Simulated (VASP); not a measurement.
# Timings for SiC61N: PBE, HSE06 and more

The system is a supercell of composition SiC61N. A run at the HSE06 level (63 atoms, 1×1×1 k mesh) needed 9.3 min in VASP, with 4 MPI ranks on an Intel Xeon Platinum 8488C (Sapphire Rapids).

Cell: 63 atoms, edges of 7.140 Å, angles of 90°, 5.78 Å³ per atom. Single points with forces, stress and populations, run with VASP 6.6.1. Settings: a 1×1×1 k mesh; spin-polarised; total moment held.
- PBE (plane waves to 520 eV with PAW (C, N, Si)): 6.0 min with 1 MPI rank on an Intel Xeon; pressure 6.3 GPa, largest force 0.031 eV/Å, net moment 1.00 μB
- r²SCAN (plane waves to 580 eV with PAW (C, N, Si); also field gradients): 11 min with 1 MPI rank on an AMD EPYC (Zen 5); pressure 2.2 GPa, largest force 0.174 eV/Å, net moment 1.00 μB
- HSE06 (plane waves to 520 eV with PAW (C, N, Si); PRECFOCK = Fast; also field gradients): 9.3 min with 4 MPI ranks on an Intel Xeon Platinum 8488C (Sapphire Rapids); pressure −4.0 GPa, largest force 0.175 eV/Å, net moment 1.00 μB
- HSE06 (plane waves to 520 eV with PAW (C, N, Si); PRECFOCK = Fast; also field gradients): 17 min on one NVIDIA H100 GPU and 4 MPI ranks on an AMD EPYC 7R13 (Zen 3); pressure −4.0 GPa, largest force 0.175 eV/Å, net moment 1.00 μB

No ratio to PBE is drawn for r²SCAN, HSE06 (CPU) or HSE06 (GPU), since the runs differ in hardware and settings. The times of r²SCAN, HSE06 (CPU) and HSE06 (GPU) include a first step with PBE, which took 3.9 min, 69 s and 3.5 min. A busy host probably lengthened the run of HSE06 (GPU).

Each step of the HSE06 (CPU) run was launched with `mpirun -np 4 vasp_std > vasp.out`.

Each time is the wall time of a single run on a host shared with other jobs, which makes it rough. Other jobs may have used the GPU too. The 1×1×1 mesh is coarse, and a denser one would cost more. Results belong to these settings; their convergence is not shown here.
